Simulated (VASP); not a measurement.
# What LDA and r²SCAN cost for VBiO4

The system is a periodic cell of composition VBiO4. A run at the r²SCAN level (24 atoms, 4×4×3 k mesh) finished in 12 min in VASP, on one NVIDIA H100 GPU and 4 MPI ranks on an AMD EPYC 7R13 (Zen 3).

Cell: 24 atoms, space group C2/c, edges of 6.893, 6.893 and 7.247 Å, angles of 89.4°, 89.4° and 116.1°, 12.88 Å³ per atom. Single points with forces, stress and field gradients, run with VASP 6.6.1. Settings: a 4×4×3 k mesh; no spin polarisation.
- LDA (plane waves to 520 eV with PAW (Bi_d, O, V_sv)): 23 min with 1 MPI rank on an Intel Xeon; gap 2.16 eV, pressure −5.3 GPa, largest force 0.190 eV/Å
- PBEsol (plane waves to 520 eV with PAW (Bi_d, O, V_sv)): 3.7 min on one NVIDIA H100 GPU and 1 MPI rank on an AMD EPYC 7R13 (Zen 3); gap 2.20 eV, pressure −1.2 GPa, largest force 0.244 eV/Å
- r²SCAN (plane waves to 580 eV with PAW (Bi_d, O, V_sv)): 12 min on one NVIDIA H100 GPU and 4 MPI ranks on an AMD EPYC 7R13 (Zen 3); gap 2.51 eV, pressure 0.0 GPa, largest force 0.240 eV/Å

No ratio to LDA is drawn for r²SCAN, since the runs differ in hardware and settings. The time of r²SCAN includes a first step with PBE, which took 6.4 min. A busy host probably lengthened the run of r²SCAN.

Each step of the r²SCAN run was launched with `mpirun -np 4 vasp_std > vasp.out`.

Each time is the wall time of a single run on a host shared with other jobs, which makes it rough. Other jobs may have used the GPU too. Gaps are read on the k mesh, which can miss the band edges. The results hold for the settings shown, and need not be converged.
